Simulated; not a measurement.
# CH2AlNaS: results and run times by method

CH2AlNaS has 6 atoms, and is taken here as neutral and with spin multiplicity 1. A run at the CCSD(T)/def2-TZVPP level (175 basis functions) finished in 48 s, on 2 threads of an Arm Neoverse V2.

Neighbour distances include: Al–S 2.16 Å, Na–S 2.65 Å, Na–Al 3.49 Å, C–S 2.11 Å. Single points, computed with an electronic-structure code. Settings: def2-TZVPP (175 functions). Each run used 2 threads of an Arm Neoverse V2.
- PBE-D4: 2.8 s; energy −841.76115 hartree
- r²SCAN-D4: 7.0 s; energy −842.12644 hartree
- B3LYP-D4: 3.5 s; energy −842.29145 hartree
- PBE0-D4: 3.9 s; energy −841.82982 hartree, HOMO–LUMO gap 3.38 eV
- ωB97M-V: 14 s; energy −842.15970 hartree
- CCSD(T) (12 frozen orbitals): 48 s; energy −840.98065 hartree, correlation energy −0.65123 hartree

With matching settings and hardware, r²SCAN-D4 took about 2.5 times as long as PBE-D4, ωB97M-V about 4.9 times and CCSD(T) about 17 times.

The CCSD(T) run was launched with `dft run in.yaml --threads 2 --pin off --events-out ev --progress --plain --max-ram 4352MiB`.

Each time is the wall time of a single run on a host shared with other jobs, which makes it rough. The times of the program are those of a development build of December 2026. Unless noted, its times include a search for a lower state from other starts. Results belong to these settings; their convergence is not shown here.
